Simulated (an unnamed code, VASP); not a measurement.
# How long does r²SCAN take for LuAg3P2?

The system is a crystal of composition LuAg3P2. A relaxation of cell and atoms at the r²SCAN+rVV10 level (6 atoms, 6×6×6 k mesh) took 4.5 min in the unnamed code, on 2 threads of an Intel Xeon Platinum 8259CL (Cascade Lake).

Starting cell: 6 atoms, space group P6/mmm, edges of 5.456, 5.456 and 4.180 Å, angles of 90°, 90° and 120°, 17.96 Å³ per atom. Relaxation of cell and atoms, run with the unnamed code. Further output: fields on a grid. Settings: plane waves to 500 eV with PAW; a 6×6×6 k mesh; no spin polarisation. r²SCAN+rVV10 took 4.5 min on 2 threads of an Intel Xeon Platinum 8259CL (Cascade Lake). Result: relaxed volume 18.85 Å³/atom, no gap.

The cell is the same as at the start above. Single point with forces and stress, computed with VASP 6.6.1. Settings: plane waves to 600 eV with PAW (Ag, Lu, P); a 6×6×4 k mesh; no spin polarisation; PBEsol. Result: no gap, pressure −0.1 GPa.

The r²SCAN+rVV10 run was launched with `dft run input.yaml --threads 2 --pin off --max-ram 2211MiB --backend cpu --events-out ev --progress --plain --runs-dir out`.

Each time is the wall time of a single run on a host shared with other jobs, which makes it rough. The unnamed code was a development build of December 2026, and later builds may differ in speed. The results hold for the settings shown, and need not be converged.
